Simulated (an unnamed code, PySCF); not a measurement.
# How long does CCSD(T) take for C5H5F2O?

C5H5F2O (SMILES FC(F)OC[c+]1cc1) has 13 atoms, and is taken here with a charge of +1 and with spin multiplicity 1. A run at the CCSD(T)/def2-SVP level (137 basis functions) took 32 s in the unnamed code, on 4 threads of an Arm Neoverse V1.

Neighbour distances: C–F 1.34 to 1.36 Å, C–O 1.36 to 1.41 Å, C–C 1.36 to 1.44 Å, C–H 1.07 to 1.11 Å. NMR calculations with field gradients, run with PySCF 2.14.0 (with in-house routines). Settings: density fitting. Each one ran with 1 thread of an Arm Neoverse V1.

| Method | Basis | Mean C shielding (ppm) | Mean H shielding (ppm) | HOMO–LUMO gap (eV) | Notes |
| --- | --- | --- | --- | --- | --- |
| B97-D | pcSseg-0 (82 functions) | 36.3 | 24.98 | 3.65 | also a triplet excitation |
| PBE0 | pcSseg-1 (161 functions) | 37.9 | 23.47 | 6.79 |  |

Another geometry was used too. Neighbour distances: C–F 1.33 to 1.36 Å, C–O 1.37 to 1.39 Å, C–C 1.36 to 1.47 Å, C–H 1.09 to 1.11 Å. Single points, computed with the unnamed code. Hardware for each run: 4 threads of an Arm Neoverse V1.

| Method | Basis | Energy (hartree) | Correlation energy (hartree) | Wall time | Notes |
| --- | --- | --- | --- | --- | --- |
| MP2 | def2-TZVPP (318 functions) | −467.32800 | −1.46917 | 7.5 s | 8 frozen orbitals |
| CCSD(T) | def2-SVP (137 functions) | −466.54446 | −1.24267 | 32 s | 8 frozen orbitals |

No ratio is drawn from the two times, since the runs differ in settings.

Neighbour distances: C–F 1.34 to 1.36 Å, C–O 1.36 to 1.41 Å, C–C 1.36 to 1.44 Å, C–H 1.07 to 1.11 Å. Single point, run with the unnamed code. Settings: def2-SVP (137 functions); no search from other starts. r²SCAN-D4 took 1.8 s on 4 threads of an Arm Neoverse V1. Result: energy −467.48709 hartree.

The CCSD(T)/def2-SVP run was launched with `dft run input.yaml --threads 4 --pin off --max-ram 7830MiB --events-out events.jsonl --progress --plain --runs-dir runs`.

Times are wall-clock times, each measured once on a shared host, where other jobs can slow it. The unnamed code was a development build of December 2026, and later builds may differ in speed. Unless noted, its times include a search for a lower state from other starts. The results hold for the settings shown, and need not be converged.
